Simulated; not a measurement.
# Timings for AlBSiH5: PBE, CCSD(T) and more

AlBSiH5 (SMILES B[SiH][AlH2]) has 8 atoms, and is taken here as neutral and with spin multiplicity 2. A run at the CCSD(T)/def2-TZVPP level (185 basis functions) took 4.1 min, on 2 threads of an Intel Xeon Platinum 8259CL (Cascade Lake). Every run below took under five minutes.

Neighbour distances include: Al–Si 2.42 Å, B–Si 1.96 Å, Si–H 1.49 Å, Al–H 1.59 Å. Single points, computed with an electronic-structure code. Settings: def2-TZVPP (185 functions); unrestricted. Each run used 2 threads of an Intel Xeon Platinum 8259CL (Cascade Lake).

| Method | Energy (hartree) | Correlation energy (hartree) | Wall time | Notes |
| --- | --- | --- | --- | --- |
| PBE-D4 | −559.37643 | – | 3.9 s |  |
| r²SCAN-D4 | −559.63870 | – | 6.0 s |  |
| B3LYP-D4 | −559.77838 | – | 4.8 s |  |
| PBE0-D4 | −559.43933 | – | 4.5 s |  |
| ωB97M-V | −559.63988 | – | 14 s |  |
| CCSD(T) | −558.75004 | −0.34950 | 4.1 min | 11 frozen orbitals |

No ratio to PBE-D4 is drawn for the higher levels, because of different settings or searches for a lower state.

The CCSD(T) run was launched with `dft run in.yaml --threads 2 --pin off --events-out ev --progress --plain --max-ram 4352MiB`.

Times are wall-clock times, each measured once on a host shared with other jobs, which makes it rough. The program was a development build of December 2026, and later builds may differ in speed. Unless noted, its times include a search for a lower state from other starts. The results hold for the settings shown, and need not be converged.
